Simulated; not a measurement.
# Timings for AlSi2SbH: r²SCAN and PBE0

AlSi2SbH (SMILES [AlH]1[Si]2=[Si]=[Sb+]12) has 5 atoms, and is taken here with a charge of +1 and with spin multiplicity 3, which need not be its ground state. A run at the PBE0/def2-TZVPD level (194 basis functions) finished in 95 s, on 1 thread of an Intel Xeon 6975P-C (Granite Rapids). Every run below took under five minutes.

Neighbour distances include: Si–Sb 2.58 to 2.72 Å, Al–Sb 2.70 Å, Si–Si 2.32 Å, Al–Si 2.40 Å. Single point, run with an electronic-structure code. Settings: def2-TZVPD (194 functions); unrestricted; core potential. PBE0 took 95 s on 1 thread of an Intel Xeon 6975P-C (Granite Rapids). Result: energy −1061.61356 hartree.

Another geometry was used too. Neighbour distances include: Si–Sb 2.64 to 2.87 Å, Al–Sb 2.71 Å, Si–Si 2.32 Å, Al–Si 2.44 Å. Single point, run with an electronic-structure code. Settings: def2-SVP (85 functions); unrestricted; no search from other starts; core potential. r²SCAN-D4 took 6.6 s on 1 thread of an Intel Xeon 6975P-C (Granite Rapids). Result: energy −1061.68009 hartree.

The PBE0/def2-TZVPD run was launched with `dft run input.yaml --threads 1 --pin off --max-ram 2610MiB --events-out events.jsonl --progress --plain --runs-dir runs`.

Times are wall-clock times, each measured once on a shared host, where other jobs can slow it. The program was a development build of December 2026, and later builds may differ in speed. Unless noted, its times include a search for a lower state from other starts. Results belong to these settings; their convergence is not shown here.
